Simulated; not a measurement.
The cost of calculations on C5H4BNO

C5H4BNO (SMILES N#CC1=CBC=C1O) has 12 atoms, and is taken here as neutral and with spin multiplicity 1. A run at the r²SCAN-D4/def2-SVP level (132 basis functions) needed 9.1 s, on 2 threads of an Intel Xeon at 2.5 GHz (Skylake/Cascade Lake). Every run below took under ten seconds.

Neighbour distances include: C–O 1.33 Å, C–N 1.15 Å, C–C 1.34 to 1.51 Å, B–C 1.53 to 1.59 Å. Single points, computed with an electronic-structure code. Each one ran with 2 threads of an Intel Xeon at 2.5 GHz (Skylake/Cascade Lake).

Method     Basis                     Energy (hartree)  HOMO–LUMO gap (eV)  Wall time  Notes
r²SCAN-D4  def2-SVP (132 functions)  −347.23664        1.89                9.1 s      no search from other starts
HF         STO-3G (44 functions)     −341.21976        –                   2.0 s

No cost ratio is given, since the runs differ in settings.

The r²SCAN-D4/def2-SVP run was launched with:
    dft run input.yaml --threads 2 --pin off --max-ram 5220MiB --events-out events.jsonl --progress --plain --runs-dir runs

Times are wall-clock times, each measured once on a host shared with other jobs, which makes it rough. The times of the program are those of a development build of December 2026. Unless noted, its times include a search for a lower state from other starts. Results belong to these settings; their convergence is not shown here.
